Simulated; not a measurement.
# How long does CCSD(T) take for C3H6SSi?

C3H6SSi (SMILES CC1[SiH2]C1=S) has 11 atoms, and is taken here as neutral and with spin multiplicity 1. A run at the CCSD(T)/def2-TZVPP level (261 basis functions) took 2.7 min, on 4 threads of an Arm Neoverse V1. Every run below took under five minutes.

Neighbour distances include: C–S 1.61 Å, Si–C 1.84 to 1.91 Å, C–C 1.47 to 1.50 Å, Si–H 1.48 Å. Single points, run with an electronic-structure code. Each run used 4 threads of an Arm Neoverse V1.

| Method | Basis | Energy (hartree) | Correlation energy (hartree) | HOMO–LUMO gap (eV) | Dipole (D) | Wall time | Notes |
| --- | --- | --- | --- | --- | --- | --- | --- |
| PBE-D4 | def2-TZVPP (261 functions) | −805.13437 | – | 1.60 | 2.83 | 3.8 s | also forces |
| r²SCAN-D4 | def2-TZVPP (261 functions) | −805.47923 | – | 1.85 | 3.03 | 7.0 s | also forces |
| PBE0-D4 | def2-TZVPP (261 functions) | −805.20367 | – | 3.57 | – | 4.9 s |  |
| ωB97M-V | def2-TZVPP (261 functions) | −805.49676 | – | 7.76 | 3.02 | 19 s | also forces |
| ωB97X-V | def2-TZVPP (261 functions) | −805.45655 | – | 7.96 | – | 12 s |  |
| B2PLYP | def2-TZVPP (261 functions) | −805.24244 | – | – | – | 10 s | 13 frozen orbitals |
| MP2 | def2-QZVPP (491 functions) | −804.40716 | −0.84623 | – | – | 30 s | 13 frozen orbitals |
| CCSD(T) | def2-TZVPP (261 functions) | −804.41679 | −0.88122 | – | – | 2.7 min | 13 frozen orbitals |

With matching settings and hardware, r²SCAN-D4/def2-TZVPP took about 1.9 times as long as PBE-D4/def2-TZVPP, and ωB97M-V/def2-TZVPP about 4.9 times. No ratio to PBE-D4/def2-TZVPP is drawn for the other higher levels, since the runs differ in settings.

The CCSD(T)/def2-TZVPP run was launched with `dft run in.yaml --threads 4 --pin off --events-out ev --progress --plain --max-ram 10444MiB`.

Each time is the wall time of a single run on a host shared with other jobs, which makes it rough. The program was a development build of December 2026, and later builds may differ in speed. Unless noted, its times include a search for a lower state from other starts. Results belong to these settings; their convergence is not shown here.
